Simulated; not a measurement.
# Timings for C2HSi: PBE, CCSD(T) and more

C2HSi has 4 atoms, and is taken here with a charge of +1 and with spin multiplicity 5, which need not be its ground state. A run at the CCSD(T)/def2-QZVPP level (214 basis functions) took 97 s, on 4 threads of an Arm Neoverse V2. Every run below took under five minutes.

Neighbour distances: Si–C 1.70 to 1.74 Å, C–H 1.08 Å. Single points, run with an electronic-structure code.

| Method | Basis | Energy (hartree) | Correlation energy (hartree) | Wall time | Hardware | Notes |
| --- | --- | --- | --- | --- | --- | --- |
| PBE | cc-pVDZ (51 functions) | −365.38541 | – | 2.4 s | 1 thread, AMD EPYC 9R14 (Zen 4) | unrestricted |
| r²SCAN | cc-pVDZ (51 functions) | −365.57473 | – | 4.3 s | 1 thread, AMD EPYC 9R14 (Zen 4) | unrestricted; also forces |
| HF | cc-pVDZ (51 functions) | −364.71581 | – | 1.1 s | 1 thread, AMD EPYC 9R14 (Zen 4) | unrestricted |
| B3LYP | cc-pVDZ (51 functions) | −365.65147 | – | 1.4 s | 1 thread, AMD EPYC 9R14 (Zen 4) | unrestricted |
| BHLYP | cc-pVDZ (51 functions) | −365.59932 | – | 1.8 s | 1 thread, AMD EPYC 9R14 (Zen 4) | unrestricted |
| r²SCAN0 | cc-pVDZ (51 functions) | −365.56416 | – | 3.8 s | 1 thread, AMD EPYC 9R14 (Zen 4) | unrestricted |
| B2PLYP | cc-pVDZ (51 functions) | −365.42742 | – | 1.8 s | 1 thread, AMD EPYC 9R14 (Zen 4) | 7 frozen orbitals; unrestricted |
| MP2 | cc-pVDZ (51 functions) | −364.90370 | −0.18789 | 1.9 s | 1 thread, AMD EPYC 9R14 (Zen 4) | 7 frozen orbitals; unrestricted |
| RPA@PBE | cc-pVDZ (51 functions) | −365.09974 | −0.44114 | 3.8 s | 1 thread, AMD EPYC 9R14 (Zen 4) | 7 frozen orbitals; unrestricted |
| FIC-NEVPT4(SD)(6,6) | STO-3G (20 functions) | −360.62024 | – | 1.7 s | 1 thread, AMD EPYC 9R14 (Zen 4) | restricted open-shell |
| CCSD(T) | cc-pVDZ (51 functions) | −364.96495 | −0.24914 | 13 s | 1 thread, AMD EPYC 9R14 (Zen 4) | 7 frozen orbitals; unrestricted; also forces |
| CCSD(T) | def2-TZVPP (118 functions) | −365.04992 | −0.30060 | 23 s | 1 × NVIDIA H100 + 2 threads, AMD EPYC 7R13 (Zen 3) | 7 frozen orbitals; unrestricted |
| CCSD(T) | def2-QZVPP (214 functions) | −365.07852 | −0.31763 | 97 s | 4 threads, Arm Neoverse V2 | 7 frozen orbitals; unrestricted |
| CCSDT(Q) | cc-pVDZ (51 functions) | −364.96965 | −0.25383 | 55 s | 1 thread, AMD EPYC 9R14 (Zen 4) | 7 frozen orbitals; unrestricted |

No ratio to PBE/cc-pVDZ is drawn for the higher levels, because of different hardware or settings or searches for a lower state. ⟨S²⟩ of the unrestricted determinant reaches 6.63, against 6.00 for a pure spin state. CCSDT(Q)/cc-pVDZ lies 4.70 millihartree below CCSD(T)/cc-pVDZ. The T1 diagnostic reaches 0.068, so coupled cluster is less dependable here than usual.

The CCSD(T)/def2-QZVPP run was launched with `dft run in.yaml --threads 4 --pin off --events-out ev --progress --plain --max-ram 9574MiB`.

Times are wall-clock times, each measured once on a shared host, where other jobs can slow it. Other jobs may have used the GPU too. The program was a development build of December 2026, and later builds may differ in speed. Unless noted, its times include a search for a lower state from other starts. Results belong to these settings; their convergence is not shown here.
